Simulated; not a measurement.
How long does CCSD(T) take for CH3Si2?

CH3Si2 has 6 atoms, and is taken here with a charge of −1 and with spin multiplicity 1. A run at the CCSD(T)/def2-TZVPPD level (184 basis functions) finished in 10 s, on 2 threads of an Intel Xeon 6975P-C (Granite Rapids). Every run below took under a minute.

Neighbour distances: Si–Si 2.35 Å, Si–C 1.62 Å, Si–H 1.53 Å, C–H 1.08 Å. Single points, computed with an electronic-structure code. Settings: def2-TZVPPD (184 functions). Each run used 2 threads of an Intel Xeon 6975P-C (Granite Rapids).

Method     Energy (hartree)  Correlation energy (hartree)  HOMO–LUMO gap (eV)  Wall time  Notes
PBE-D4     −618.50144        –                             –                   0.90 s
r²SCAN-D4  −618.76302        –                             –                   1.6 s
B3LYP-D4   −618.89512        –                             –                   1.4 s
PBE0-D4    −618.54819        –                             4.12                1.2 s
ωB97M-V    −618.77426        –                             –                   3.8 s
CCSD(T)    −617.85981        −0.47926                      –                   10 s       11 frozen orbitals

On like hardware and at like settings, ωB97M-V took about 2.4 times as long as r²SCAN-D4, and CCSD(T) about 6.5 times.

The CCSD(T) run was launched with:
    dft run in.yaml --threads 2 --pin off --events-out ev --progress --plain --max-ram 4352MiB

Each time is the wall time of a single run on a shared host, where other jobs can slow it. The times of the program are those of a development build of December 2026. Unless noted, its times include a search for a lower state from other starts. Results belong to these settings; their convergence is not shown here.
